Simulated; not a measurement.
# What PBE and HSE06 cost for In3Sb2As

The system is a crystal of composition In3Sb2As. A run at the HSE06 level (6 atoms, 4×4×4 k mesh) took 1.7 min, on 4 threads of an Arm Neoverse V2. Every run below took under five minutes.

Cell: 6 atoms, space group I-4m2, edges of 10.125 Å, angles of 154.1°, 154.1° and 36.9°, 32.91 Å³ per atom. Single points with forces and stress, computed with an electronic-structure code. Settings: no spin polarisation.

| Method | Basis | k mesh | Gap (eV) | Pressure (GPa) | Largest force (eV/Å) | Wall time | Hardware | Notes |
| --- | --- | --- | --- | --- | --- | --- | --- | --- |
| PBE | PAW, 420 eV | 6×6×6 | none | 1.6 | 0.007 | 6.4 s | 4 threads, Arm Neoverse V2 |  |
| r²SCAN | PAW, 500 eV | 6×6×6 | none | 0.0 | 0.003 | 24 s | 2 threads, Arm Neoverse V2 |  |
| HSE06 | PAW, 420 eV | 4×4×4 | 0.14 | −0.1 | 0.032 | 1.7 min | 4 threads, Arm Neoverse V2 |  |
| HSE06 | PAW, 420 eV | 4×4×4 | 0.14 | −0.1 | 0.032 | 98 s | 1 × NVIDIA H100 + 2 threads, AMD EPYC 7R13 (Zen 3) | also bands on a path |

No ratio to PBE is drawn for r²SCAN, HSE06 (CPU) or HSE06 (GPU), since the runs differ in hardware or settings.

Starting cell: 6 atoms, space group I-4m2, edges of 10.248 Å, angles of 154.1°, 154.1° and 36.9°, 34.15 Å³ per atom. Relaxation of cell and atoms, computed with an electronic-structure code. Settings: plane waves to 500 eV with PAW; an 8×8×8 k mesh; no spin polarisation. r²SCAN took 3.1 min on 2 threads of an AMD EPYC 7R13 (Zen 3). Result: relaxed volume 32.91 Å³/atom, no gap.

The HSE06 (CPU) run was launched with `dft run input.yaml --threads 4 --pin off --max-ram 4608MiB --backend cpu --events-out ev --progress --plain --runs-dir out`.

Each time is the wall time of a single run on a host shared with other jobs, which makes it rough. Other jobs may have used the GPU too. The times of the program are those of a development build of December 2026. Gaps are read on the k mesh, which can miss the band edges. Results belong to these settings; their convergence is not shown here.
